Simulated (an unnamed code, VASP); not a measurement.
# Cs3GaSe3: PBEsol and r²SCAN

The system is a crystal of composition Cs3GaSe3. A relaxation of cell and atoms at the r²SCAN+rVV10 level (7 atoms, 4×4×4 k mesh) finished in 2.3 min in the unnamed code, on 4 threads of an Arm Neoverse V1.

Starting cell: 7 atoms, space group R3m, edges of 7.077 Å, angles of 109.3°, 39.16 Å³ per atom. Relaxation of cell and atoms, run with the unnamed code. Settings: plane waves to 500 eV with PAW; a 4×4×4 k mesh; no spin polarisation. r²SCAN+rVV10 took 2.3 min on 4 threads of an Arm Neoverse V1. Result: relaxed volume 38.40 Å³/atom, gap 2.03 eV.

The cell is the same as at the start above. Single point with forces and stress, computed with VASP 6.6.1. Settings: plane waves to 500 eV with PAW (Cs_sv, Ga_d, Se); a 4×4×4 k mesh; no spin polarisation; PBEsol. Result: gap 1.70 eV, pressure 0.1 GPa, largest force 0.009 eV/Å.

The r²SCAN+rVV10 run was launched with `dft run input.yaml --threads 4 --pin off --max-ram 4608MiB --backend cpu --events-out ev --progress --plain --runs-dir out`.

Times are wall-clock times, each measured once on a host shared with other jobs, which makes it rough. The times of the unnamed code are those of a development build of December 2026. Gaps are read on the k mesh, which can miss the band edges. The results hold for the settings shown, and need not be converged.
